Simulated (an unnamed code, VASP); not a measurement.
The cost of calculations on Hf2Pt

The system is a periodic cell of composition Hf2Pt. A run at the r²SCAN level (3 atoms, 8×8×8 k mesh) needed 3.3 min in VASP, with 1 MPI rank on an Intel Xeon Platinum 8488C (Sapphire Rapids).

Starting cell: 3 atoms, edges of 4.580 Å, angles of 120.4°, 120.4° and 89.3°, 22.51 Å³ per atom. Relaxation of cell and atoms, computed with the unnamed code. Settings: plane waves to 420 eV with PAW; a 14×14×14 k mesh; no spin polarisation; PBE. Result: relaxed volume 22.52 Å³/atom, no gap.

Another cell: 3 atoms, space group I4/mmm, edges of 3.261, 3.261 and 6.174 Å, angles of 74.7°, 74.7° and 90°, 20.31 Å³ per atom. Single point with forces and stress, run with VASP 6.6.1. Settings: plane waves to 550 eV with PAW (Hf_pv, Pt); an 8×8×8 k mesh; no spin polarisation. r²SCAN took 3.3 min with 1 MPI rank on an Intel Xeon Platinum 8488C (Sapphire Rapids). Result: no gap, pressure −7.8 GPa, largest force 0.841 eV/Å.

The forces show that the atoms are well away from equilibrium. The time of r²SCAN includes a first step with PBE, which took 46 s.

Each step of the r²SCAN run was launched with:
    mpirun -np 1 vasp_std > vasp.out

Times are wall-clock times, each measured once on a shared host, where other jobs can slow it. The results hold for the settings shown, and need not be converged.
